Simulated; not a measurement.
# The cost of calculations on Mo24PS46

The system is a supercell of composition Mo24PS46. A run at the HSE06 level (71 atoms, 1×1×1 shifted k mesh) needed 85 s, on one NVIDIA H100 GPU and 4 threads of an AMD EPYC 7R13 (Zen 3), building on an earlier run. Every run below took under five minutes.

Cell: 71 atoms, edges of 10.816, 10.816 and 12.083 Å, angles of 90°, 90° and 120°, 17.24 Å³ per atom. Single points with forces, computed with an electronic-structure code. Settings: spin-polarised; total moment held. Hardware for each run: one NVIDIA H100 GPU and 4 threads of an AMD EPYC 7R13 (Zen 3).
- PBE (plane waves to 420 eV with PAW (an earlier set); 2×2×2 shifted mesh; started from an earlier run; also populations, field gradients and analysis of states): 27 s; gap 0.04 eV, largest force 0.187 eV/Å, net moment 1.00 μB
- r²SCAN (plane waves to 500 eV with PAW (an earlier set); 1×1×1 shifted mesh): 9.7 s; gap 0.44 eV, largest force 0.401 eV/Å, net moment 1.00 μB
- HSE06 (plane waves to 420 eV with PAW (an earlier set); 1×1×1 shifted mesh; started from an earlier run; also populations, field gradients and analysis of states): 85 s; largest force 0.745 eV/Å

No ratio to PBE is drawn for r²SCAN or HSE06, since the runs differ in settings. At one k point in this cell, the results of HSE06 may be off.

Each time is the wall time of a single run on a shared host, where other jobs can slow it. Other jobs may have used the GPU too. The times of the program are those of a development build of December 2026. With spin, its times can include a search for a lower state. Gaps lie between the cell's highest filled and lowest empty level on the k mesh. The results hold for the settings shown, and need not be converged.
